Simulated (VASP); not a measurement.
# YF6: results and run times by method

The system is a crystal of composition YF6. A run at the PBE0 level (7 atoms, 2×2×2 k mesh) needed 11 min in VASP, with 1 MPI rank on an AMD EPYC (Zen 5).

Cell: 7 atoms, space group Pm-3m, edges of 4.618 Å, angles of 90°, 14.07 Å³ per atom. Single points with forces and stress, run with VASP 6.6.1. Settings: no spin polarisation.

| Method | Basis | k mesh | Gap (eV) | Pressure (GPa) | Largest force (eV/Å) | Wall time | Hardware | Notes |
| --- | --- | --- | --- | --- | --- | --- | --- | --- |
| LDA | PAW (F, Y_sv), 600 eV | 4×4×4 | none | 14.3 | 5.959 | 70 s | 1 MPI rank, Intel Xeon Platinum 8481C (Sapphire Rapids) | also fields on a grid |
| PBE | PAW (F, Y_sv), 600 eV | 7×7×7 | none | 22.4 | 6.643 | 77 s | 1 MPI rank, AMD EPYC (Zen 5) |  |
| PBE0 | PAW (F, Y_sv), 520 eV | 2×2×2 | none | 19.4 | 6.988 | 11 min | 1 MPI rank, AMD EPYC (Zen 5) |  |

No ratio to PBE is drawn for PBE0, since the runs differ in settings. The forces show that the atoms are well away from equilibrium. The time of PBE0 includes a first step with PBE, which took 31 s.

Each step of the PBE0 run was launched with `mpirun -np 1 vasp_std > vasp.out`.

Each time is the wall time of a single run on a host shared with other jobs, which makes it rough. The 2×2×2 mesh is coarse, and a denser one would cost more. The results hold for the settings shown, and need not be converged.
